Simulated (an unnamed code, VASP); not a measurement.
How long does G₀W₀@PBE take for RbCl?

The system is a crystal of composition RbCl. A run at the G₀W₀@PBE level (4 atoms, 6×6×2 k mesh) took 27 min in the unnamed code, on 2 threads of an Arm Neoverse V1.

Cell: 4 atoms, space group P6_3/mmc, edges of 5.617, 5.617 and 6.561 Å, angles of 90°, 90° and 120°, 44.81 Å³ per atom. Single points, run with the unnamed code. Settings: no spin polarisation. Each run used 2 threads of an Arm Neoverse V1.

Method    Basis        k mesh  Gap (eV)  Pressure (GPa)  Wall time  Notes
PBE       PAW, 420 eV  6×6×4   4.57      0.3             2.9 s      also forces, stress and bands on a path
r²SCAN    PAW, 500 eV  6×6×4   5.16      0.0             7.3 s      also forces, stress and bands on a path
HSE06     PAW, 420 eV  6×6×4   5.80      0.2             7.2 min    also forces, stress and bands on a path
PBE0      PAW, 420 eV  6×6×4   6.54      0.1             7.3 min    also forces, stress and bands on a path
G₀W₀@PBE  PAW, 420 eV  6×6×2   7.36      –               27 min     674 empty bands; screening to 140 eV; contour deformation

No ratio to PBE is drawn for the higher levels, because of different settings or possibly different loads on the hosts. From PBE to HSE06 the gap goes from 4.57 to 5.80 eV. The 7.36 eV of G₀W₀@PBE is a quasiparticle gap; its starting point has 4.56 eV.

Starting cell: 4 atoms, space group P6_3/mmc, edges of 5.616, 5.616 and 6.561 Å, angles of 90°, 90° and 120°, 44.81 Å³ per atom. Relaxation of cell and atoms, computed with VASP 6.6.1. Settings: plane waves to 500 eV with PAW (Cl, Rb_sv); a 6×6×2 k mesh; no spin polarisation; HSE06. Result: relaxed volume 45.49 Å³/atom, gap 5.77 eV.

HSE06 includes a first relaxation with PBE.

Starting cell: 4 atoms, space group P6_3/mmc, edges of 4.628, 4.628 and 8.113 Å, angles of 90°, 90° and 120°, 37.63 Å³ per atom. Relaxations of cell and atoms, run with the unnamed code. Settings: a 6×6×4 k mesh; no spin polarisation. Hardware for each run: 2 threads of an Arm Neoverse V1.

Method  Basis        Relaxed volume (Å³/atom)  Gap (eV)  Wall time  Notes
LDA     PAW, 420 eV  32.38                     4.80      11 s       also fields on a grid
r²SCAN  PAW, 500 eV  36.09                     5.52      16 s

No ratio is drawn from the two times, since the runs differ in settings.

The G₀W₀@PBE run was launched with:
    dft run input.yaml --threads 2 --pin off --max-ram 3686MiB --backend cpu --events-out ev --progress --plain --runs-dir out

Times are wall-clock times, each measured once on a host shared with other jobs, which makes it rough. The times of the unnamed code are those of a development build of December 2026. Gaps are read on the k mesh, which can miss the band edges. Results belong to these settings; their convergence is not shown here.
